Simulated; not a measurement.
# Ge3Bi2 at 2 levels of theory: results, times and hardware

The system is a crystal of composition Ge3Bi2. A run at the r²SCAN level (5 atoms, 12×12×12 k mesh) took 4.0 min, on 1 thread of an Arm Neoverse N1. Every run below took under ten minutes.

Cell: 5 atoms, space group R-3m, edges of 8.896 Å, angles of 27°, 25.59 Å³ per atom. Single points with forces and stress, computed with an electronic-structure code. Settings: a 12×12×12 k mesh; no spin polarisation. Each run used 1 thread of an Arm Neoverse N1.

| Method | Basis | Gap (eV) | Pressure (GPa) | Largest force (eV/Å) | Wall time | Notes |
| --- | --- | --- | --- | --- | --- | --- |
| PBE | PAW, 420 eV | none | 0.0 | 0.005 | 6.5 min | also bands on a path, DOS, Bader charges, populations and fields on a grid |
| r²SCAN | PAW, 500 eV | none | −1.8 | 0.137 | 4.0 min |  |

No cost ratio is given, since the runs differ in settings.

The r²SCAN run was launched with `dft run input.yaml --threads 1 --pin off --max-ram 2560MiB --backend cpu --events-out ev --progress --plain --runs-dir out`.

Each time is the wall time of a single run on a host shared with other jobs, which makes it rough. The program was a development build of December 2026, and later builds may differ in speed. The results hold for the settings shown, and need not be converged.
